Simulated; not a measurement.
# Ge2SiH4: results and run times by method

Ge2SiH4 has 7 atoms, and is taken here as neutral and with spin multiplicity 1. A run at the r²SCAN-D4/def2-SVP level (102 basis functions) finished in 1.2 s, on 2 threads of an Intel Xeon 6975P-C (Granite Rapids). Every run below took under ten seconds.

Neighbour distances: Ge–Ge 2.40 Å, Ge–Si 2.33 Å, Ge–H 1.69 Å, Si–H 1.52 Å. No bond of normal length joins Ge2SiH2, H and H, which come within 0.80 Å. Single points, computed with an electronic-structure code. Each run used 2 threads of an Intel Xeon 6975P-C (Granite Rapids).

| Method | Basis | Energy (hartree) | HOMO–LUMO gap (eV) | Wall time | Notes |
| --- | --- | --- | --- | --- | --- |
| r²SCAN-D4 | def2-SVP (102 functions) | −4445.13021 | 1.49 | 1.2 s | no search from other starts |
| HF | STO-3G (49 functions) | −4391.21334 | – | 0.28 s |  |

No cost ratio is given, since the runs differ in settings.

The r²SCAN-D4/def2-SVP run was launched with `dft run input.yaml --threads 2 --pin off --max-ram 4350MiB --events-out events.jsonl --progress --plain --runs-dir runs`.

Each time is the wall time of a single run on a shared host, where other jobs can slow it. The times of the program are those of a development build of December 2026. Unless noted, its times include a search for a lower state from other starts. Results belong to these settings; their convergence is not shown here.
